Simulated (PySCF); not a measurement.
# C10H18: results and run times by method

C10H18 (SMILES CC(C)(C)C=CC1CCC1) has 28 atoms, and is taken here as neutral and with spin multiplicity 1. An NMR calculation at the PBE0/pcSseg-1 level (260 basis functions) needed 68 s in PySCF, on 1 thread of an Arm Neoverse V1. Every run below took under five minutes.

Neighbour distances: C–C 1.34 to 1.55 Å, C–H 1.10 Å. NMR calculations, computed with PySCF 2.14.0 (with in-house routines). Settings: pcSseg-1 (260 functions); density fitting. Each run used 1 thread of an Arm Neoverse V1.
- PBE: 97 s; mean C shielding 124.5 ppm, mean H shielding 29.20 ppm, HOMO–LUMO gap 5.14 eV
- PBE0 (also field gradients): 68 s; mean C shielding 129.9 ppm, mean H shielding 29.32 ppm, HOMO–LUMO gap 7.24 eV

No ratio is drawn from the two times, since the runs differ in settings.

Each time is the wall time of a single run on a shared host, where other jobs can slow it. The results hold for the settings shown, and need not be converged.
